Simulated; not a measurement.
# What PBE and HSE06 cost for Zn16O16F

The system is a supercell of composition Zn16O16F. A run at the HSE06 level (33 atoms, 1×1×1 shifted k mesh) finished in 3.2 min, on 8 threads of an Intel Xeon at 2.5 GHz (Skylake/Cascade Lake). Every run below took under five minutes.

Cell: 33 atoms, edges of 6.560, 6.560 and 10.588 Å, angles of 90°, 90° and 120°, 11.96 Å³ per atom. Single points with forces, run with an electronic-structure code. Settings: spin-polarised; total moment held. Each run used 8 threads of an Intel Xeon at 2.5 GHz (Skylake/Cascade Lake).
- LDA (plane waves to 420 eV with PAW (an earlier set); 1×1×1 shifted mesh): 12 s; gap 0.93 eV, largest force 0.269 eV/Å, net moment 1.00 μB
- PBE (plane waves to 420 eV with PAW (an earlier set); 2×2×2 shifted mesh): 32 s; gap 1.08 eV, largest force 0.134 eV/Å, net moment 1.00 μB
- r²SCAN (plane waves to 500 eV with PAW (an earlier set); 1×1×1 shifted mesh): 23 s; gap 1.75 eV, largest force 0.223 eV/Å, net moment 1.00 μB
- HSE06 (plane waves to 420 eV with PAW (an earlier set); 1×1×1 shifted mesh): 3.2 min; gap 3.28 eV, largest force 0.473 eV/Å, net moment 1.00 μB

No ratio to PBE is drawn for r²SCAN or HSE06, since the runs differ in settings. The gap is 2.35 eV wider with HSE06 than with LDA. At one k point in this cell, the results of HSE06 may be off.

The HSE06 run was launched with `dft run input.yaml --threads 8 --pin off --max-ram 19783MiB --backend cpu --events-out ev --progress --plain --runs-dir out`.

Times are wall-clock times, each measured once on a shared host, where other jobs can slow it. The program was a development build of December 2026, and later builds may differ in speed. With spin, its times can include a search for a lower state. Gaps lie between the cell's highest filled and lowest empty level on the k mesh. The 1×1×1 mesh is coarse, and a denser one would cost more. The results hold for the settings shown, and need not be converged.
